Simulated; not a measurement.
# CH2FGaOS at 2 levels of theory: results, times and hardware

CH2FGaOS has 7 atoms, and is taken here with a charge of −1 and with spin multiplicity 2. A run at the revPBE0/aug-cc-pVTZ level (293 basis functions) finished in 76 s, on 4 threads of an Arm Neoverse V1. Every run below took under five minutes.

Neighbour distances include: Ga–S 2.71 Å, Ga–F 1.76 Å, Ga–C 1.96 Å, C–S 1.64 Å. Single point, run with an electronic-structure code. Settings: aug-cc-pVTZ (293 functions); restricted open-shell; density fitting. revPBE0 took 76 s on 4 threads of an Arm Neoverse V1. Result: energy −2537.29262 hartree.

Another geometry was used too. Neighbour distances include: Ga–S 2.65 Å, Ga–F 1.82 Å, Ga–C 1.85 Å, C–S 1.66 Å. The geometry need not be a minimum. Single point with forces, computed with an electronic-structure code. Settings: def2-SVPD (147 functions); unrestricted. ωB97X took 49 s on 4 threads of an Arm Neoverse V1. Result: energy −2536.94391 hartree.

The revPBE0/aug-cc-pVTZ run was launched with `dft run in.yaml --threads 4 --pin off --events-out ev --progress --plain --max-ram 10444MiB`.

Times are wall-clock times, each measured once on a host shared with other jobs, which makes it rough. The program was a development build of December 2026, and later builds may differ in speed. Unless noted, its times include a search for a lower state from other starts. Results belong to these settings; their convergence is not shown here.
